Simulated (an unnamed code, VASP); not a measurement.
# CeCuGe at 2 levels of theory: results, times and hardware

The system is a crystal of composition CeCuGe. A relaxation of cell and atoms at the r²SCAN level (6 atoms, 6×6×3 k mesh) took 6.9 min in the unnamed code, on 2 threads of an AMD EPYC 7R43 (Zen 3), building on an earlier run.

Starting cell: 6 atoms, space group P6_3/mmc, edges of 4.321, 4.321 and 7.951 Å, angles of 90°, 90° and 120°, 21.42 Å³ per atom. Relaxation of cell and atoms, computed with the unnamed code. Further output: DOS, Bader charges, populations and fields on a grid. Settings: plane waves to 500 eV with PAW; a 6×6×3 k mesh; no spin polarisation; started from an earlier run. r²SCAN took 6.9 min on 2 threads of an AMD EPYC 7R43 (Zen 3). Result: relaxed volume 20.25 Å³/atom, no gap.

Another cell: 6 atoms, space group P6_3/mmc, edges of 4.270, 4.270 and 7.859 Å, angles of 90°, 90° and 60°, 20.68 Å³ per atom. Single point with forces and stress, run with VASP 6.6.1. Settings: plane waves to 600 eV with PAW (Ce, Cu, Ge_d); a 6×6×3 k mesh; no spin polarisation; PBEsol with 1 MPI rank on an AMD EPYC (Zen 5). Result: no gap, pressure −4.8 GPa.

The r²SCAN run was launched with `dft run input.yaml --threads 2 --pin off --max-ram 3584MiB --backend cpu --events-out ev --progress --plain --runs-dir out`.

Each time is the wall time of a single run on a host shared with other jobs, which makes it rough. The times of the unnamed code are those of a development build of December 2026. The results hold for the settings shown, and need not be converged.
